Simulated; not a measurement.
# What PBE and r²SCAN cost for Ba2VN3

The system is a crystal of composition Ba2VN3. A run at the r²SCAN level (6 atoms, 10×10×4 k mesh) finished in 2.2 min, on 1 thread of an Intel Xeon Platinum 8259CL (Cascade Lake). Every run below took under five minutes.

Starting cell: 6 atoms, space group P4/mmm, edges of 4.641, 4.641 and 6.430 Å, angles of 90°, 23.08 Å³ per atom. Relaxation of cell and atoms, computed with an electronic-structure code. Further output: populations. Settings: plane waves to 420 eV with PAW; a 3×3×2 k mesh; spin-polarised. PBE took 21 s on 1 thread of an Intel Xeon Platinum 8259CL (Cascade Lake). Result: relaxed volume 22.47 Å³/atom, no gap, net moment 4.34 μB.

Another cell: 6 atoms, space group P4/mmm, edges of 3.191, 3.191 and 9.377 Å, angles of 90°, 15.92 Å³ per atom. Single point with forces, stress and populations, computed with an electronic-structure code. Settings: plane waves to 500 eV with PAW; a 10×10×4 k mesh; spin-polarised. r²SCAN took 2.2 min on 1 thread of an Intel Xeon Platinum 8259CL (Cascade Lake). Result: no gap, pressure −0.6 GPa, largest force 0.090 eV/Å, net moment 2.09 μB.

The r²SCAN run was launched with `dft run input.yaml --threads 1 --pin off --max-ram 2560MiB --backend cpu --events-out ev --progress --plain --runs-dir out`.

Times are wall-clock times, each measured once on a shared host, where other jobs can slow it. The program was a development build of December 2026, and later builds may differ in speed. With spin, its times can include a search for a lower state. The 3×3×2 mesh is coarse, and a denser one would cost more. Some runs may not have reached the lowest state. Results belong to these settings; their convergence is not shown here.
